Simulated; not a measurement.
# What PBE and PBE0 cost for C3AlN3O3

C3AlN3O3 has 10 atoms, and is taken here as neutral and with spin multiplicity 3, which need not be its ground state. A run at the PBE0-D4/def2-TZVP level (316 basis functions) took 29 s, on 4 threads of an AMD EPYC 7R43 (Zen 3). Every run below took under a minute.

Neighbour distances: Al–N 1.76 Å, C–O 1.17 Å, C–N 1.20 Å. Single points, run with an electronic-structure code. Settings: def2-TZVP (316 functions); unrestricted; no search from other starts. Each run used 4 threads of an AMD EPYC 7R43 (Zen 3).

| Method | Energy (hartree) | Wall time | Notes |
| --- | --- | --- | --- |
| PBE-D4 | −746.24238 | 7.5 s | started from an earlier run |
| r²SCAN-D4 | −746.62620 | 17 s | started from an earlier run |
| PBE0-D4 | −746.21164 | 29 s |  |

No ratio to PBE-D4 is drawn for r²SCAN-D4 or PBE0-D4, because of different settings or a start from an earlier run.

The PBE0-D4 run was launched with `dft run in.yaml --threads 4 --pin off --events-out ev --progress --plain --max-ram 4787MiB`.

Times are wall-clock times, each measured once on a host shared with other jobs, which makes it rough. The times of the program are those of a development build of December 2026. The results hold for the settings shown, and need not be converged.
